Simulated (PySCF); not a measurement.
C4H10GeSi at 2 levels of theory: results, times and hardware

C4H10GeSi (SMILES CC#C[SiH2][CH2][GeH3]) has 16 atoms, and is taken here as neutral and with spin multiplicity 1. A TDDFT calculation at the PBE0/def2-SVPD level (222 basis functions) took 71 s in PySCF, on 1 thread of an Intel Xeon Platinum 8259CL (Cascade Lake). Every run below took under five minutes.

Neighbour distances include: Ge–C 1.96 Å, Si–C 1.84 to 1.91 Å, C–C 1.21 to 1.45 Å, Ge–H 1.50 Å. TDDFT calculations with polarisability, run with PySCF 2.14.0 (with in-house routines). Settings: density fitting. Each run used 1 thread of an Intel Xeon Platinum 8259CL (Cascade Lake).

Method  Basis                      Lowest singlet excitation (eV)  HOMO–LUMO gap (eV)  Wall time  Notes
OLYP    3-21G (91 functions)       6.21                            6.14                16 s       3 singlets and 2 triplets; Tamm–Dancoff
PBE0    def2-SVPD (222 functions)  6.02                            7.71                71 s       6 singlets and 2 triplets; also fields on a grid

No cost ratio is given, since the runs differ in settings.

Each time is the wall time of a single run on a shared host, where other jobs can slow it. Results belong to these settings; their convergence is not shown here.
